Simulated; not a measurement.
# Timings for C5H4BN: r²SCAN, CCSD(T) and more

C5H4BN (SMILES N#CC1=CC=CB1) has 11 atoms, and is taken here as neutral and with spin multiplicity 1. A run at the CCSD(T)/def2-SVP level (118 basis functions) needed 50 s, on 2 threads of an Intel Xeon at 2.5 GHz (Skylake/Cascade Lake).

Neighbour distances include: C–N 1.16 Å, C–C 1.35 to 1.50 Å, B–C 1.58 to 1.60 Å, C–H 1.09 Å. Single points, run with an electronic-structure code. Hardware for each run: 2 threads of an Intel Xeon at 2.5 GHz (Skylake/Cascade Lake).
- MP2 (def2-TZVPP, 273 functions; 7 frozen orbitals): 35 s; energy −271.87874 hartree, correlation energy −1.03843 hartree
- CCSD(T) (def2-SVP, 118 functions; 7 frozen orbitals): 50 s; energy −271.47954 hartree, correlation energy −0.94110 hartree

No cost ratio is given, since the runs differ in settings.

Another geometry was used too. Neighbour distances include: C–N 1.15 Å, C–C 1.34 to 1.48 Å, B–C 1.57 to 1.59 Å, C–H 1.08 Å. Single point, computed with an electronic-structure code. Settings: def2-SVP (118 functions); no search from other starts. r²SCAN-D4 took 6.1 s on 2 threads of an Intel Xeon at 2.5 GHz (Skylake/Cascade Lake). Result: energy −272.09030 hartree, HOMO–LUMO gap 1.74 eV.

The CCSD(T)/def2-SVP run was launched with `dft run input.yaml --threads 2 --pin off --max-ram 5220MiB --events-out events.jsonl --progress --plain --runs-dir runs`.

Times are wall-clock times, each measured once on a shared host, where other jobs can slow it. The times of the program are those of a development build of December 2026. Unless noted, its times include a search for a lower state from other starts. The results hold for the settings shown, and need not be converged.
